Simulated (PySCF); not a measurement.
# How long does PBE0 take for C6H8Si?

C6H8Si (SMILES C#C[SiH]1CC=CC1) has 15 atoms, and is taken here as neutral and with spin multiplicity 1. An NMR calculation at the PBE0/pcSseg-1 level (166 basis functions) took 27 s in PySCF, on 1 thread of an Arm Neoverse V2. Every run below took under a minute.

Neighbour distances: Si–C 1.84 to 1.90 Å, C–C 1.22 to 1.51 Å, Si–H 1.49 Å, C–H 1.08 to 1.10 Å. NMR calculations, computed with PySCF 2.14.0 (with in-house routines). Settings: pcSseg-1 (166 functions); density fitting. Each run used 1 thread of an Arm Neoverse V2.
- PBE: 27 s; mean C shielding 95.1 ppm, mean H shielding 27.88 ppm, HOMO–LUMO gap 5.08 eV
- PBE0 (also field gradients and fields on a grid): 27 s; mean C shielding 98.9 ppm, mean H shielding 28.02 ppm, HOMO–LUMO gap 7.11 eV

No cost ratio is given, since the runs differ in settings.

Each time is the wall time of a single run on a shared host, where other jobs can slow it. The results hold for the settings shown, and need not be converged.
